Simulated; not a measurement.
# What PBE and r²SCAN cost for ScAl7N8

The system is a crystal of composition ScAl7N8. A relaxation of cell and atoms at the r²SCAN level (16 atoms, 4×4×4 k mesh) took 26 s, on 8 threads of an Intel Xeon 6975P-C (Granite Rapids).

Starting cell: 16 atoms, space group Fmm2, edges of 5.937, 5.937 and 6.334 Å, angles of 105.5°, 105.5° and 115.5°, 10.90 Å³ per atom. Relaxations of cell and atoms, run with an electronic-structure code. Settings: a 4×4×4 k mesh; no spin polarisation. Each run used 8 threads of an Intel Xeon 6975P-C (Granite Rapids).
- PBE (plane waves to 420 eV with PAW (an earlier set)): 13 s; relaxed volume 10.40 Å³/atom, gap 2.92 eV
- PBEsol (plane waves to 420 eV with PAW (an earlier set)): 13 s; relaxed volume 10.19 Å³/atom, gap 2.99 eV
- r²SCAN (plane waves to 500 eV with PAW): 26 s; relaxed volume 10.17 Å³/atom, gap 3.62 eV

No ratio to PBE is drawn for r²SCAN, since the runs differ in settings.

The r²SCAN run was launched with `dft run input.yaml --threads 8 --pin off --max-ram 22528MiB --backend cpu --events-out ev --progress --plain --runs-dir out`.

Times are wall-clock times, each measured once on a host shared with other jobs, which makes it rough. The program was a development build of December 2026, and later builds may differ in speed. Gaps are read on the k mesh, which can miss the band edges. The results hold for the settings shown, and need not be converged.
